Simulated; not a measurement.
# Timings for Li4Si: PBE and r²SCAN

The system is a crystal of composition Li4Si. A run at the r²SCAN level (5 atoms, 12×12×12 k mesh) finished in 34 s, on 1 thread of an Intel Xeon Platinum 8259CL (Cascade Lake). Every run below took under five minutes.

Cell: 5 atoms, space group R-3m, edges of 5.084 Å, angles of 52°, 15.07 Å³ per atom. Single points with forces and stress, computed with an electronic-structure code. Settings: a 12×12×12 k mesh; no spin polarisation. Each run used 1 thread of an Intel Xeon Platinum 8259CL (Cascade Lake).
- PBE (plane waves to 420 eV with PAW; also bands on a path, DOS, Bader charges, populations and fields on a grid): 1.8 min; no gap, pressure 0.0 GPa, largest force 0.000 eV/Å
- r²SCAN (plane waves to 500 eV with PAW): 34 s; no gap, pressure 0.2 GPa, largest force 0.054 eV/Å

No cost ratio is given, since the runs differ in settings.

The r²SCAN run was launched with `dft run input.yaml --threads 1 --pin off --max-ram 2560MiB --backend cpu --events-out ev --progress --plain --runs-dir out`.

Times are wall-clock times, each measured once on a host shared with other jobs, which makes it rough. The times of the program are those of a development build of December 2026. The results hold for the settings shown, and need not be converged.
